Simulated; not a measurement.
How long does r²SCAN take for GaNH3O?

GaNH3O has 6 atoms, and is taken here with a charge of +1 and with spin multiplicity 1. A run at the r²SCAN-D4/def2-SVP level (75 basis functions) finished in 2.1 s, on 1 thread of an Intel Xeon Platinum 8259CL (Cascade Lake).

Neighbour distances: Ga–O 2.24 Å, N–O 1.21 Å, N–H 1.05 Å. No bond of normal length joins GaNHO, H and H, which come within 0.83 Å. Single points, run with an electronic-structure code. Each one ran with 1 thread of an Intel Xeon Platinum 8259CL (Cascade Lake).

Method     Basis                    Energy (hartree)  HOMO–LUMO gap (eV)  Wall time  Notes
r²SCAN-D4  def2-SVP (75 functions)  −2055.81172       1.44                2.1 s      no search from other starts
HF         STO-3G (31 functions)    −2029.81885       –                   1.7 s

No cost ratio is given, since the runs differ in settings.

The r²SCAN-D4/def2-SVP run was launched with:
    dft run input.yaml --threads 1 --pin off --max-ram 2610MiB --events-out events.jsonl --progress --plain --runs-dir runs

Times are wall-clock times, each measured once on a host shared with other jobs, which makes it rough. The program was a development build of December 2026, and later builds may differ in speed. Unless noted, its times include a search for a lower state from other starts. Results belong to these settings; their convergence is not shown here.
